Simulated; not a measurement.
# What PBE and PBE0 cost for MnCl3

MnCl3 has 4 atoms, and is taken here with a charge of +1 and with spin multiplicity 6, which need not be its ground state. A run at the PBE0-D4/def2-TZVP level (156 basis functions) took 8.5 s, on 4 threads of an Arm Neoverse V1. Every run below took under ten seconds.

Neighbour distances: Mn–Cl 2.14 to 2.15 Å. Single points, run with an electronic-structure code. Settings: def2-TZVP (156 functions); unrestricted; no search from other starts. Each run used 4 threads of an Arm Neoverse V1.

| Method | Energy (hartree) | Wall time | Notes |
| --- | --- | --- | --- |
| PBE-D4 | −2530.61786 | 2.8 s | started from an earlier run |
| r²SCAN-D4 | −2531.29288 | 8.5 s | started from an earlier run |
| PBE0-D4 | −2530.70868 | 8.5 s |  |

No ratio to PBE-D4 is drawn for r²SCAN-D4 or PBE0-D4, because of different settings or a start from an earlier run.

The PBE0-D4 run was launched with `dft run in.yaml --threads 4 --pin off --events-out ev --progress --plain --max-ram 3916MiB`.

Times are wall-clock times, each measured once on a host shared with other jobs, which makes it rough. The times of the program are those of a development build of December 2026. Results belong to these settings; their convergence is not shown here.
